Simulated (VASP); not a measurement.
# AmSe at 2 levels of theory: results, times and hardware

The system is a crystal of composition AmSe. A run at the r²SCAN level (4 atoms, 10×10×5 k mesh) took 15 min in VASP, with 4 MPI ranks on an Intel Xeon Platinum 8375C (Ice Lake).

Cell: 4 atoms, space group P-6m2, edges of 4.122, 4.122 and 7.673 Å, angles of 90°, 90° and 120°, 28.23 Å³ per atom. Single point with forces, stress and populations, computed with VASP 6.6.1. Settings: plane waves to 800 eV with PAW (Am, Se); a 10×10×5 k mesh; spin-polarised. r²SCAN took 15 min with 4 MPI ranks on an Intel Xeon Platinum 8375C (Ice Lake). Result: no gap, pressure −0.3 GPa.

The time of r²SCAN includes a first step with PBE, which took 4.6 min.

Another cell: 2 atoms, space group P-6m2, edges of 4.183, 4.183 and 3.835 Å, angles of 90°, 90° and 120°, 29.06 Å³ per atom. Single point with forces, stress and populations, computed with VASP 6.6.1. Settings: plane waves to 500 eV with PAW (Am, Se); a 6×6×6 k mesh; spin-polarised. PBE+U (U = 2 eV on Am) took 58 s with 1 MPI rank on an AMD EPYC 7R13 (Zen 3). Result: no gap, pressure −0.7 GPa, net moment 7.00 μB.

Each step of the r²SCAN run was launched with `mpirun -np 4 vasp_std > vasp.out`.

Times are wall-clock times, each measured once on a shared host, where other jobs can slow it. Some runs may not have reached the lowest state. Results belong to these settings; their convergence is not shown here.
